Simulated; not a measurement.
# How long does CCSD(T) take for C3H5O?

C3H5O has 9 atoms, and is taken here with a charge of +1 and with spin multiplicity 1. A run at the CCSD(T)/def2-TZVPP level (194 basis functions) finished in 43 s, on 2 threads of an Arm Neoverse V2.

Neighbour distances: C–O 1.22 to 1.69 Å, C–C 1.43 to 1.47 Å, C–H 1.09 to 1.10 Å. Single points, run with an electronic-structure code. Settings: def2-TZVPP (194 functions). Each one ran with 2 threads of an Arm Neoverse V2.

| Method | Energy (hartree) | Correlation energy (hartree) | HOMO–LUMO gap (eV) | Wall time | Notes |
| --- | --- | --- | --- | --- | --- |
| PBE-D4 | −192.02315 | – | – | 1.6 s |  |
| r²SCAN-D4 | −192.14363 | – | – | 3.2 s |  |
| B3LYP-D4 | −192.26057 | – | – | 2.1 s |  |
| PBE0-D4 | −192.02860 | – | 7.05 | 2.0 s |  |
| ωB97M-V | −192.17018 | – | – | 7.0 s |  |
| CCSD(T) | −191.86198 | −0.76377 | – | 43 s | 4 frozen orbitals |

At the same numerical settings on the same kind of machine, r²SCAN-D4 took about 2.0 times as long as PBE-D4, ωB97M-V about 4.5 times and CCSD(T) about 28 times.

The CCSD(T) run was launched with `dft run in.yaml --threads 2 --pin off --events-out ev --progress --plain --max-ram 4352MiB`.

Each time is the wall time of a single run on a shared host, where other jobs can slow it. The times of the program are those of a development build of December 2026. Unless noted, its times include a search for a lower state from other starts. Results belong to these settings; their convergence is not shown here.
